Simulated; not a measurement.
# CHSi2 at 12 levels of theory: results, times and hardware

CHSi2 has 4 atoms, and is taken here as neutral and with spin multiplicity 4, which need not be its ground state. A run at the CCSDT(Q)/cc-pVTZ level (112 basis functions) finished in 49 s, on one NVIDIA H100 GPU and 2 threads of an AMD EPYC 7R13 (Zen 3).

Neighbour distances: Si–Si 2.32 Å, Si–C 1.73 to 1.91 Å, Si–H 1.51 Å. Single points, run with an electronic-structure code. Settings: unrestricted.

| Method | Basis | Energy (hartree) | Correlation energy (hartree) | Wall time | Hardware | Notes |
| --- | --- | --- | --- | --- | --- | --- |
| LDA | cc-pVTZ (112 functions) | −614.82761 | – | 14 s | 1 × NVIDIA H100 + 2 threads, AMD EPYC 7R13 (Zen 3) |  |
| PBE | cc-pVTZ (112 functions) | −617.15976 | – | 18 s | 1 × NVIDIA H100 + 2 threads, AMD EPYC 7R13 (Zen 3) |  |
| r²SCAN | cc-pVTZ (112 functions) | −617.43107 | – | 21 s | 1 × NVIDIA H100 + 2 threads, AMD EPYC 7R13 (Zen 3) |  |
| HF | cc-pVTZ (112 functions) | −616.14623 | – | 7.5 s | 1 thread, AMD EPYC 7R13 (Zen 3) |  |
| B3LYP | cc-pVTZ (112 functions) | −617.53279 | – | 14 s | 1 × NVIDIA H100 + 2 threads, AMD EPYC 7R13 (Zen 3) |  |
| PBE0 | cc-pVTZ (112 functions) | −617.20814 | – | 13 s | 1 × NVIDIA H100 + 2 threads, AMD EPYC 7R13 (Zen 3) |  |
| ωB97M-V | cc-pVTZ (112 functions) | −617.43683 | – | 17 s | 1 × NVIDIA H100 + 2 threads, AMD EPYC 7R13 (Zen 3) |  |
| B2PLYP | cc-pVTZ (112 functions) | −617.22187 | – | 16 s | 1 × NVIDIA H100 + 2 threads, AMD EPYC 7R13 (Zen 3) | 11 frozen orbitals |
| MP2 | cc-pVDZ (55 functions) | −616.35871 | −0.24763 | 1.7 s | 1 thread, Arm Neoverse V1 | 11 frozen orbitals |
| RPA@PBE | cc-pVTZ (112 functions) | −616.69855 | −0.59715 | 12 s | 1 × NVIDIA H100 + 2 threads, AMD EPYC 7R13 (Zen 3) | 11 frozen orbitals |
| CCSD(T) | cc-pVTZ (112 functions) | −616.51536 | −0.36912 | 16 s | 1 × NVIDIA H100 + 2 threads, AMD EPYC 7R13 (Zen 3) | 11 frozen orbitals |
| CCSDT(Q) | cc-pVTZ (112 functions) | −616.52069 | −0.37444 | 49 s | 1 × NVIDIA H100 + 2 threads, AMD EPYC 7R13 (Zen 3) | 11 frozen orbitals |

No ratio to PBE/cc-pVTZ is drawn for the higher levels, because of different hardware or settings or searches for a lower state. ⟨S²⟩ of the unrestricted determinant reaches 4.04, against 3.75 for a pure spin state. CCSDT(Q)/cc-pVTZ lies 5.33 millihartree below CCSD(T)/cc-pVTZ. The T1 diagnostic reaches 0.078, so coupled cluster is less dependable here than usual.

The CCSDT(Q)/cc-pVTZ run was launched with `dft run in.yaml --threads 2 --pin off --events-out ev --progress --plain --max-ram 24576MiB --backend cuda --devices 0, --max-vram 18GiB`.

Times are wall-clock times, each measured once on a host shared with other jobs, which makes it rough. Other jobs may have used the GPU too. The program was a development build of December 2026, and later builds may differ in speed. Unless noted, its times include a search for a lower state from other starts. Results belong to these settings; their convergence is not shown here.
